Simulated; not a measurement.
# How long does r²SCANh take for CH6FGaN2?

CH6FGaN2 (SMILES C[NH][Ga]([NH2])[F]) has 11 atoms, and is taken here as neutral and with spin multiplicity 3, which need not be its ground state. A run at the r²SCANh-D3(BJ)-ATM/def2-TZVPP level (256 basis functions) finished in 35 s, on 4 threads of an Arm Neoverse V1. Every run below took under a minute.

Neighbour distances include: Ga–F 1.76 Å, Ga–N 1.80 to 1.81 Å, C–N 1.44 Å, N–H 1.01 Å. Single point, computed with an electronic-structure code. Settings: STO-3G (44 functions); unrestricted. revPBE0-D3(BJ)-ATM took 3.0 s on 4 threads of an Arm Neoverse V1. Result: energy −2149.74889 hartree.

Another geometry was used too. Neighbour distances include: Ga–F 1.69 Å, Ga–N 1.73 to 1.74 Å, C–N 1.39 Å, N–H 0.97 Å. The geometry need not be a minimum. Single point, run with an electronic-structure code. Settings: def2-TZVPP (256 functions); unrestricted. r²SCANh-D3(BJ)-ATM took 35 s on 4 threads of an Arm Neoverse V1. Result: energy −2175.74074 hartree.

The r²SCANh-D3(BJ)-ATM/def2-TZVPP run was launched with `dft run in.yaml --threads 4 --pin off --events-out ev --progress --plain --max-ram 10444MiB`.

Times are wall-clock times, each measured once on a host shared with other jobs, which makes it rough. The times of the program are those of a development build of December 2026. Unless noted, its times include a search for a lower state from other starts. Results belong to these settings; their convergence is not shown here.
